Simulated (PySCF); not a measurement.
C6H8F2: results and run times by method

C6H8F2 (SMILES C#CC(F)C(C)CF) has 16 atoms, and is taken here as neutral and with spin multiplicity 1. An NMR calculation at the PBE0/pcSseg-1 level (176 basis functions) finished in 25 s in PySCF, on 1 thread of an Arm Neoverse V1. Every run below took under a minute.

Neighbour distances: C–F 1.38 to 1.39 Å, C–C 1.20 to 1.54 Å, C–H 1.05 to 1.10 Å. NMR calculations, computed with PySCF 2.14.0 (with in-house routines). Settings: density fitting. Each run used 1 thread of an Arm Neoverse V1.

Method  Basis                        Mean C shielding (ppm)  Mean H shielding (ppm)  HOMO–LUMO gap (eV)  Wall time  Notes
BP86    pcSseg-1 (176 functions)     115.2                   28.81                   6.09                36 s       also field gradients
PBE0    pcSseg-1 (176 functions)     120.9                   28.88                   8.44                25 s       also field gradients
X3LYP   aug-cc-pVDZ (256 functions)  131.8                   29.02                   7.58                29 s

No ratio to BP86/pcSseg-1 is drawn for PBE0/pcSseg-1 or X3LYP/aug-cc-pVDZ, since the runs differ in settings.

Each time is the wall time of a single run on a host shared with other jobs, which makes it rough. The results hold for the settings shown, and need not be converged.
